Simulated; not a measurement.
Sr8Hf8HO24: results and run times by method

The system is a supercell of composition Sr8Hf8HO24 with a charge of −1 per cell. A run at the HSE06 level (41 atoms, 1×1×1 shifted k mesh) needed 8.5 s, on one NVIDIA GB200 GPU and 8 threads of an Arm Neoverse V2. Every run below took under ten seconds.

Cell: 41 atoms, edges of 8.211 Å, angles of 90°, 13.50 Å³ per atom. Single point with forces, populations and analysis of states, computed with an electronic-structure code. Settings: plane waves to 420 eV with PAW; a 1×1×1 shifted k mesh; no spin polarisation; symmetry off. HSE06 took 8.5 s on one NVIDIA GB200 GPU and 8 threads of an Arm Neoverse V2. Result: gap 4.97 eV, largest force 0.125 eV/Å.

Starting cell: 41 atoms, edges of 8.211 Å, angles of 90°, 13.50 Å³ per atom. Its atoms' positions may differ from those above. Relaxation of the atoms, run with an electronic-structure code. Further output: populations. Settings: plane waves to 420 eV with PAW; a 1×1×1 shifted k mesh; no spin polarisation; symmetry off. PBEsol took 9.0 s on one NVIDIA GB200 GPU and 8 threads of an Arm Neoverse V2. Result: gap 3.42 eV.

The HSE06 run was launched with:
    dft run in.yaml --threads 8 --pin off --max-ram 118750MiB --runs-dir r --events-out ev --progress --plain --backend cuda --devices 0, --max-vram 170GiB

Times are wall-clock times, each measured once on a host shared with other jobs, which makes it rough. Other jobs may have used the GPU too. The times of the program are those of a development build of December 2026. Gaps lie between the cell's highest filled and lowest empty level on the k mesh. The 1×1×1 mesh is coarse, and a denser one would cost more. Results belong to these settings; their convergence is not shown here.
